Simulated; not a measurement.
# Timings for Pb3Te3: PBE, PBE0 and more

Pb3Te3 has 6 atoms, and is taken here with a charge of −1 and with spin multiplicity 2. A run at the PBE0-D4/def2-TZVPD level (345 basis functions) needed 63 s, on 4 threads of an Intel Xeon at 2.7 GHz, building on an earlier run. Every run below took under five minutes.

Neighbour distances: Pb–Pb 3.20 Å, Pb–Te 2.86 to 2.97 Å. Single points, computed with an electronic-structure code. Settings: def2-TZVPD (345 functions); unrestricted; no search from other starts; core potential; started from an earlier run. Each one ran with 4 threads of an Intel Xeon at 2.7 GHz.
- PBE-D4 (also forces): 27 s; energy −1383.17426 hartree
- r²SCAN-D4: 46 s; energy −1383.66406 hartree
- PBE0-D4: 63 s; energy −1383.11992 hartree

No ratio to PBE-D4 is drawn for r²SCAN-D4 or PBE0-D4, since the runs differ in settings.

The PBE0-D4 run was launched with `dft run in.yaml --threads 4 --pin off --events-out ev --progress --plain --max-ram 6963MiB`.

Each time is the wall time of a single run on a host shared with other jobs, which makes it rough. The program was a development build of December 2026, and later builds may differ in speed. Results belong to these settings; their convergence is not shown here.
